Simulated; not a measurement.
# What HF and r²SCAN cost for C2H8BBrSi

C2H8BBrSi (SMILES B[Si](C)(C)Br) has 13 atoms, and is taken here as neutral and with spin multiplicity 1. A run at the r²SCAN-D4/def2-SVP level (132 basis functions) took 2.7 s, on 2 threads of an AMD EPYC 7R43 (Zen 3).

Neighbour distances include: Si–Br 2.29 Å, Si–C 1.91 Å, B–Si 1.95 Å, C–H 1.09 Å. Single points, computed with an electronic-structure code. Each one ran with 2 threads of an AMD EPYC 7R43 (Zen 3).
- r²SCAN-D4 (def2-SVP, 132 functions; no search from other starts): 2.7 s; energy −2968.96794 hartree, HOMO–LUMO gap 3.38 eV
- HF (STO-3G, 50 functions): 0.38 s; energy −2934.17757 hartree

No cost ratio is given, since the runs differ in settings.

The r²SCAN-D4/def2-SVP run was launched with `dft run input.yaml --threads 2 --pin off --max-ram 5220MiB --events-out events.jsonl --progress --plain --runs-dir runs`.

Each time is the wall time of a single run on a shared host, where other jobs can slow it. The times of the program are those of a development build of December 2026. Unless noted, its times include a search for a lower state from other starts. The results hold for the settings shown, and need not be converged.
